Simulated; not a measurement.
# The cost of calculations on CdH2SO

CdH2SO has 5 atoms, and is taken here as neutral and with spin multiplicity 1. A run at the CCSD(T)/def2-TZVPP level (157 basis functions) took 68 s, on 2 threads of an Arm Neoverse V2.

Neighbour distances: Cd–S 2.37 Å, S–O 1.69 Å, Cd–H 1.67 Å, O–H 0.96 Å. Single points, run with an electronic-structure code. Settings: def2-TZVPP (157 functions); core potential. Hardware for each run: 2 threads of an Arm Neoverse V2.
- PBE-D4: 1.5 s; energy −642.17340 hartree
- r²SCAN-D4: 3.5 s; energy −642.40695 hartree
- B3LYP-D4: 2.4 s; energy −642.49546 hartree
- PBE0-D4: 2.2 s; energy −642.18902 hartree, HOMO–LUMO gap 5.22 eV
- ωB97M-V: 8.5 s; energy −642.30306 hartree
- CCSD(T) (6 frozen orbitals): 68 s; energy −641.60629 hartree, correlation energy −1.16340 hartree

At the same numerical settings on the same kind of machine, r²SCAN-D4 took about 2.3 times as long as PBE-D4, ωB97M-V about 5.7 times and CCSD(T) about 45 times.

The CCSD(T) run was launched with `dft run in.yaml --threads 2 --pin off --events-out ev --progress --plain --max-ram 4352MiB`.

Times are wall-clock times, each measured once on a host shared with other jobs, which makes it rough. The times of the program are those of a development build of December 2026. Unless noted, its times include a search for a lower state from other starts. The results hold for the settings shown, and need not be converged.
